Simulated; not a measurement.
# The cost of calculations on Y2

Y2 has 2 atoms, and is taken here as neutral and with spin multiplicity 3, which need not be its ground state. A run at the full CI/def2-SVP level (62 basis functions) finished in 1.9 min, on one NVIDIA H100 GPU and 1 thread of an AMD EPYC 7R13 (Zen 3). Every run below took under five minutes.

Neighbour distances: Y–Y 2.88 Å. Single points, computed with an electronic-structure code. Settings: def2-SVP (62 functions); core potential.

| Method | Energy (hartree) | Wall time | Hardware | Notes |
| --- | --- | --- | --- | --- |
| PBE | −76.46883 | 84 s | 1 thread, AMD EPYC 7R13 (Zen 3) | unrestricted |
| r²SCAN | −76.48228 | 2.6 min | 1 thread, AMD EPYC 7R13 (Zen 3) | unrestricted |
| B3LYP | −76.48063 | 79 s | 1 thread, AMD EPYC 7R13 (Zen 3) | unrestricted |
| PBE0 | −76.43302 | 57 s | 1 thread, AMD EPYC 7R13 (Zen 3) | unrestricted |
| ωB97M-V | −76.29043 | 2.7 min | 1 thread, AMD EPYC 7R13 (Zen 3) | unrestricted |
| B2PLYP | −76.15754 | 92 s | 1 thread, AMD EPYC 7R13 (Zen 3) | 8 frozen orbitals; unrestricted |
| full CI | −75.70975 | 1.9 min | 1 × NVIDIA H100 + 1 thread, AMD EPYC 7R13 (Zen 3) | 8 frozen orbitals; restricted open-shell |

No ratio to PBE is drawn for the higher levels, because of different hardware or settings or searches for a lower state. ⟨S²⟩ of the unrestricted determinant reaches 3.11, against 2.00 for a pure spin state.

The full CI run was launched with `dft run in.yaml --threads 1 --pin off --events-out ev --progress --plain --max-ram 24576MiB --backend cuda --devices 0, --max-vram 18GiB`.

Times are wall-clock times, each measured once on a host shared with other jobs, which makes it rough. Other jobs may have used the GPU too. The times of the program are those of a development build of December 2026. Unless noted, its times include a search for a lower state from other starts. Results belong to these settings; their convergence is not shown here.
